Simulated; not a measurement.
# C2H4SSi: results and run times by method

C2H4SSi has 8 atoms, and is taken here as neutral and with spin multiplicity 1. A run at the CCSD(T)/def2-TZVPP level (202 basis functions) took 72 s, on 2 threads of an Arm Neoverse V1.

Neighbour distances: C–S 1.55 to 1.87 Å, Si–C 1.70 Å, S–H 1.35 to 1.40 Å, C–H 1.09 Å. Single points, computed with an electronic-structure code. Settings: def2-TZVPP (202 functions). Each one ran with 2 threads of an Arm Neoverse V1.
- PBE-D4: 3.2 s; energy −765.65218 hartree
- r²SCAN-D4: 6.5 s; energy −765.95764 hartree
- B3LYP-D4: 3.2 s; energy −766.10649 hartree
- PBE0-D4: 3.7 s; energy −765.69893 hartree, HOMO–LUMO gap 2.62 eV
- ωB97M-V: 12 s; energy −765.96097 hartree
- CCSD(T) (12 frozen orbitals): 72 s; energy −764.95102 hartree, correlation energy −0.72027 hartree

On like hardware and at like settings, r²SCAN-D4 took about 2.1 times as long as PBE-D4, ωB97M-V about 3.6 times and CCSD(T) about 23 times.

The CCSD(T) run was launched with `dft run in.yaml --threads 2 --pin off --events-out ev --progress --plain --max-ram 4352MiB`.

Times are wall-clock times, each measured once on a shared host, where other jobs can slow it. The program was a development build of December 2026, and later builds may differ in speed. Unless noted, its times include a search for a lower state from other starts. The results hold for the settings shown, and need not be converged.
